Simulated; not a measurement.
# The cost of calculations on C4H8OSi

C4H8OSi (SMILES C#CC[SiH2]CO) has 14 atoms, and is taken here as neutral and with spin multiplicity 1. A run at the CCSD(T)/def2-SVP level (128 basis functions) needed 20 s, on 2 threads of an Intel Xeon Platinum 8259CL (Cascade Lake). Every run below took under a minute.

Neighbour distances include: Si–C 1.91 to 1.92 Å, C–O 1.43 Å, C–C 1.22 to 1.45 Å, Si–H 1.51 Å. Single points, computed with an electronic-structure code. Each run used 2 threads of an Intel Xeon Platinum 8259CL (Cascade Lake).

| Method | Basis | Energy (hartree) | Correlation energy (hartree) | Wall time | Notes |
| --- | --- | --- | --- | --- | --- |
| MP2 | def2-TZVPP (309 functions) | −520.96322 | −1.01544 | 14 s | 10 frozen orbitals |
| CCSD(T) | def2-SVP (128 functions) | −520.48760 | −0.90975 | 20 s | 10 frozen orbitals |

No cost ratio is given, since the runs differ in settings.

Another geometry was used too. Neighbour distances include: Si–C 1.91 Å, C–O 1.42 Å, C–C 1.20 to 1.44 Å, Si–H 1.47 Å. Single point, run with an electronic-structure code. Settings: def2-SVP (128 functions); no search from other starts. r²SCAN-D4 took 2.7 s on 2 threads of an Intel Xeon Platinum 8259CL (Cascade Lake). Result: energy −521.44006 hartree, HOMO–LUMO gap 6.14 eV.

The CCSD(T)/def2-SVP run was launched with `dft run input.yaml --threads 2 --pin off --max-ram 5220MiB --events-out events.jsonl --progress --plain --runs-dir runs`.

Times are wall-clock times, each measured once on a shared host, where other jobs can slow it. The program was a development build of December 2026, and later builds may differ in speed. Unless noted, its times include a search for a lower state from other starts. The results hold for the settings shown, and need not be converged.
